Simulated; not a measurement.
# C2H4BO at 6 levels of theory: results, times and hardware

C2H4BO has 8 atoms, and is taken here with a charge of +1 and with spin multiplicity 1. A run at the CCSD(T)/def2-TZVPP level (180 basis functions) finished in 43 s, on 2 threads of an Intel Xeon at 2.6 GHz.

Neighbour distances include: C–O 1.28 Å, C–C 1.35 Å, B–C 1.45 to 1.66 Å, O–H 0.97 Å. Single points, computed with an electronic-structure code. Settings: def2-TZVPP (180 functions). Hardware for each run: 2 threads of an Intel Xeon at 2.6 GHz.

| Method | Energy (hartree) | Correlation energy (hartree) | HOMO–LUMO gap (eV) | Wall time | Notes |
| --- | --- | --- | --- | --- | --- |
| PBE-D4 | −178.17436 | – | – | 1.5 s |  |
| r²SCAN-D4 | −178.29167 | – | – | 2.4 s |  |
| B3LYP-D4 | −178.40319 | – | – | 2.1 s |  |
| PBE0-D4 | −178.18498 | – | 7.61 | 2.3 s |  |
| ωB97M-V | −178.32227 | – | – | 8.5 s |  |
| CCSD(T) | −178.01570 | −0.68162 | – | 43 s | 4 frozen orbitals |

At the same numerical settings on the same kind of machine, r²SCAN-D4 took about 1.6 times as long as PBE-D4, ωB97M-V about 5.6 times and CCSD(T) about 28 times.

The CCSD(T) run was launched with `dft run in.yaml --threads 2 --pin off --events-out ev --progress --plain --max-ram 4352MiB`.

Each time is the wall time of a single run on a shared host, where other jobs can slow it. The times of the program are those of a development build of December 2026. Unless noted, its times include a search for a lower state from other starts. Results belong to these settings; their convergence is not shown here.
